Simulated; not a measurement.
Timings for FeN: PBE and r²SCAN

The system is a crystal of composition FeN. A run at the r²SCAN level (4 atoms, 8×8×5 k mesh) took 4.7 s, on 2 threads of an Arm Neoverse V2.

Cell: 4 atoms, space group P6_3/mmc, edges of 2.757, 2.757 and 4.428 Å, angles of 90°, 90° and 120°, 7.29 Å³ per atom. Single points with forces and stress, run with an electronic-structure code. Settings: spin-polarised.

Method  Basis        k mesh  Gap (eV)  Pressure (GPa)  Net moment (μB)  Wall time  Hardware                    Notes
PBE     PAW, 420 eV  6×6×4   none      42.0            0.00             5.6 s      1 thread, Arm Neoverse V1   also populations
r²SCAN  PAW, 500 eV  8×8×5   none      47.2            3.60             4.7 s      2 threads, Arm Neoverse V2  total moment held

No ratio is drawn from the two times, since the runs differ in hardware and settings.

The r²SCAN run was launched with:
    dft run input.yaml --threads 2 --pin off --max-ram 5120MiB --backend cpu --events-out ev --progress --plain --runs-dir out

Times are wall-clock times, each measured once on a host shared with other jobs, which makes it rough. The program was a development build of December 2026, and later builds may differ in speed. With spin, its times can include a search for a lower state. Results belong to these settings; their convergence is not shown here.
